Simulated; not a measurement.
# The cost of calculations on BH3SOF2

BH3SOF2 has 8 atoms, and is taken here as neutral and with spin multiplicity 1. A run at the CCSD(T)/def2-TZVPP level (208 basis functions) took 89 s, on 4 threads of an Intel Xeon at 2.5 GHz. Every run below took under five minutes.

Neighbour distances include: B–S 1.88 Å, B–F 1.34 to 1.35 Å, B–O 1.78 Å, S–H 1.34 Å. The geometry need not be a minimum. Single points, run with an electronic-structure code. Hardware for each run: 4 threads of an Intel Xeon at 2.5 GHz.

| Method | Basis | Energy (hartree) | Correlation energy (hartree) | HOMO–LUMO gap (eV) | Wall time | Notes |
| --- | --- | --- | --- | --- | --- | --- |
| LDA | def2-TZVPP (208 functions) | −696.60189 | – | – | 2.8 s |  |
| PBE-D4 | def2-TZVPP (208 functions) | −699.58419 | – | – | 3.6 s |  |
| B97M-V | def2-TZVPP (208 functions) | −699.87621 | – | – | 8.0 s |  |
| r²SCAN-D4 | def2-TZVPP (208 functions) | −699.90338 | – | – | 4.8 s |  |
| HF | STO-3G (32 functions) | −689.33297 | – | – | 0.20 s |  |
| B3LYP-D4 | def2-TZVPP (208 functions) | −700.09274 | – | – | 3.5 s |  |
| PBE0-D4 | def2-TZVPP (208 functions) | −699.62199 | – | 7.35 | 4.0 s |  |
| ωB97M-V | def2-TZVPP (208 functions) | −699.95936 | – | – | 9.0 s |  |
| B2PLYP | def2-TZVPP (208 functions) | −699.75841 | – | – | 7.0 s | 9 frozen orbitals |
| MP2 | def2-QZVPP (388 functions) | −699.15867 | −1.12853 | – | 24 s | 9 frozen orbitals |
| RPA@PBE | def2-TZVPP (208 functions) | −699.54480 | −1.59989 | – | 5.5 s | 9 frozen orbitals |
| CCSD(T) | def2-TZVPP (208 functions) | −699.10229 | −1.09660 | – | 89 s | 9 frozen orbitals |

At the same numerical settings on the same kind of machine, B2PLYP/def2-TZVPP took about 2.0 times as long as PBE-D4/def2-TZVPP, RPA@PBE/def2-TZVPP about 1.6 times and CCSD(T)/def2-TZVPP about 25 times. No ratio to PBE-D4/def2-TZVPP is drawn for MP2/def2-QZVPP, since the runs differ in settings.

The CCSD(T)/def2-TZVPP run was launched with `dft run in.yaml --threads 4 --pin off --events-out ev --progress --plain --max-ram 9574MiB`.

Times are wall-clock times, each measured once on a shared host, where other jobs can slow it. The program was a development build of December 2026, and later builds may differ in speed. Unless noted, its times include a search for a lower state from other starts. Results belong to these settings; their convergence is not shown here.
